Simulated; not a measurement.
How long does r²SCAN take for MoSb?

The system is a crystal of composition MoSb. A run at the r²SCAN level (2 atoms, 10×10×10 k mesh) took 3.4 s, on 2 threads of an Arm Neoverse V1. Every run below took under ten seconds.

Cell: 2 atoms, space group Fm-3m, edges of 3.903 Å, angles of 60°, 21.03 Å³ per atom. Single points with forces, stress and populations, run with an electronic-structure code. Settings: a 10×10×10 k mesh; no spin polarisation. Each one ran with 2 threads of an Arm Neoverse V1.

Method  Basis        Gap (eV)  Pressure (GPa)  Wall time  Notes
LDA     PAW, 420 eV  none      −7.5            1.5 s
PBEsol  PAW, 420 eV  none      −4.9            1.5 s
r²SCAN  PAW, 500 eV  none      −1.6            3.4 s      also fields on a grid

No ratio to LDA is drawn for r²SCAN, since the runs differ in settings.

The r²SCAN run was launched with:
    dft run input.yaml --threads 2 --pin off --max-ram 2662MiB --backend cpu --events-out ev --progress --plain --runs-dir out

Times are wall-clock times, each measured once on a host shared with other jobs, which makes it rough. The times of the program are those of a development build of December 2026. The results hold for the settings shown, and need not be converged.
